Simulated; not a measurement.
# The cost of calculations on C4H3ClOSe

C4H3ClOSe (SMILES Oc1ccc(Cl)[se]1) has 10 atoms, and is taken here as neutral and with spin multiplicity 1. A run at the CCSD(T)/def2-SVP level (135 basis functions) finished in 38 s, on 2 threads of an Intel Xeon at 2.7 GHz. Every run below took under a minute.

Neighbour distances include: C–Se 1.89 to 1.91 Å, C–Cl 1.73 Å, C–O 1.35 Å, C–C 1.36 to 1.44 Å. Single points, run with an electronic-structure code. Each one ran with 2 threads of an Intel Xeon at 2.7 GHz.
- MP2 (def2-TZVPP, 287 functions; 19 frozen orbitals): 18 s; energy −3088.80473 hartree, correlation energy −1.33023 hartree
- CCSD(T) (def2-SVP, 135 functions; 19 frozen orbitals): 38 s; energy −3087.89730 hartree, correlation energy −1.14605 hartree

No cost ratio is given, since the runs differ in settings.

Another geometry was used too. Neighbour distances include: C–Se 1.88 to 1.90 Å, C–Cl 1.71 Å, C–O 1.35 Å, C–C 1.35 to 1.42 Å. Single point, computed with an electronic-structure code. Settings: def2-SVP (135 functions); no search from other starts. r²SCAN-D4 took 2.4 s on 2 threads of an Intel Xeon at 2.7 GHz. Result: energy −3090.40904 hartree, HOMO–LUMO gap 3.80 eV.

The CCSD(T)/def2-SVP run was launched with `dft run input.yaml --threads 2 --pin off --max-ram 5220MiB --events-out events.jsonl --progress --plain --runs-dir runs`.

Times are wall-clock times, each measured once on a shared host, where other jobs can slow it. The times of the program are those of a development build of December 2026. Unless noted, its times include a search for a lower state from other starts. Results belong to these settings; their convergence is not shown here.
